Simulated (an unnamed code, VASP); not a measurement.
# Bi2H3: results and run times by method

The system is a crystal of composition Bi2H3. A run at the r²SCAN level (5 atoms, 8×8×8 k mesh) needed 5.7 min in VASP, with 1 MPI rank on an AMD EPYC 7R13 (Zen 3).

Starting cell: 5 atoms, space group R-3m, edges of 8.188 Å, angles of 24.2°, 16.17 Å³ per atom. Relaxation of cell and atoms, run with the unnamed code. Settings: plane waves to 420 eV with PAW; a 6×6×6 k mesh; no spin polarisation; PBE. Result: relaxed volume 15.98 Å³/atom, no gap.

Another cell: 5 atoms, space group R-3m, edges of 3.551, 3.551 and 8.481 Å, angles of 77.9°, 102.1° and 120°, 17.97 Å³ per atom. Single point with forces, stress and fields on a grid, run with VASP 6.6.1. Settings: plane waves to 520 eV with PAW (Bi_d, H); an 8×8×8 k mesh; no spin polarisation. r²SCAN took 5.7 min with 1 MPI rank on an AMD EPYC 7R13 (Zen 3). Result: no gap, pressure −4.2 GPa, largest force 0.802 eV/Å.

The forces show that the atoms are well away from equilibrium. The time of r²SCAN includes a first step with PBE, which took 72 s.

Each step of the r²SCAN run was launched with `mpirun -np 1 vasp_std > vasp.out`.

Each time is the wall time of a single run on a host shared with other jobs, which makes it rough. The unnamed code was a development build of December 2026. The results hold for the settings shown, and need not be converged.
